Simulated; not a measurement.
# The cost of calculations on SiH6F2

SiH6F2 has 9 atoms, and is taken here as neutral and with spin multiplicity 1. A run at the CCSD(T)/def2-TZVPP level (188 basis functions) took 37 s, on 2 threads of an Intel Xeon Platinum 8259CL (Cascade Lake).

Neighbour distances: Si–H 1.48 to 1.50 Å, F–H 0.93 Å. No bond of normal length joins SiH4, HF and HF, which come within 1.62 Å. Single points, run with an electronic-structure code. Each run used 2 threads of an Intel Xeon Platinum 8259CL (Cascade Lake).

| Method | Basis | Energy (hartree) | Correlation energy (hartree) | HOMO–LUMO gap (eV) | Wall time | Notes |
| --- | --- | --- | --- | --- | --- | --- |
| BLYP-D4 | def2-TZVPP (188 functions) | −492.85699 | – | – | 1.6 s |  |
| PBE-D4 | def2-TZVPP (188 functions) | −492.52701 | – | – | 1.7 s |  |
| B97M-V | def2-TZVPP (188 functions) | −492.72641 | – | – | 5.5 s |  |
| r²SCAN-D4 | def2-TZVPP (188 functions) | −492.76310 | – | – | 2.6 s |  |
| HF | STO-3G (25 functions) | −485.05723 | – | – | 0.10 s |  |
| B3LYP-D4 | def2-TZVPP (188 functions) | −492.91989 | – | – | 2.4 s |  |
| PBE0-D4 | def2-TZVPP (188 functions) | −492.56056 | – | 10.21 | 2.2 s |  |
| ωB97M-V | def2-TZVPP (188 functions) | −492.78199 | – | – | 5.5 s |  |
| B2PLYP | def2-TZVPP (188 functions) | −492.64730 | – | – | 3.8 s | 7 frozen orbitals |
| MP2 | def2-QZVPP (364 functions) | −492.16610 | −0.75400 | – | 13 s | 7 frozen orbitals |
| RPA@PBE | def2-TZVPP (188 functions) | −492.48140 | −1.12885 | – | 3.5 s | 7 frozen orbitals |
| CCSD(T) | def2-TZVPP (188 functions) | −492.13642 | −0.74290 | – | 37 s | 7 frozen orbitals |

At the same numerical settings on the same kind of machine, B2PLYP/def2-TZVPP took about 2.2 times as long as PBE-D4/def2-TZVPP, RPA@PBE/def2-TZVPP about 2.1 times and CCSD(T)/def2-TZVPP about 21 times. No ratio to PBE-D4/def2-TZVPP is drawn for MP2/def2-QZVPP, since the runs differ in settings.

The CCSD(T)/def2-TZVPP run was launched with `dft run in.yaml --threads 2 --pin off --events-out ev --progress --plain --max-ram 4352MiB`.

Each time is the wall time of a single run on a shared host, where other jobs can slow it. The program was a development build of December 2026, and later builds may differ in speed. Unless noted, its times include a search for a lower state from other starts. The results hold for the settings shown, and need not be converged.
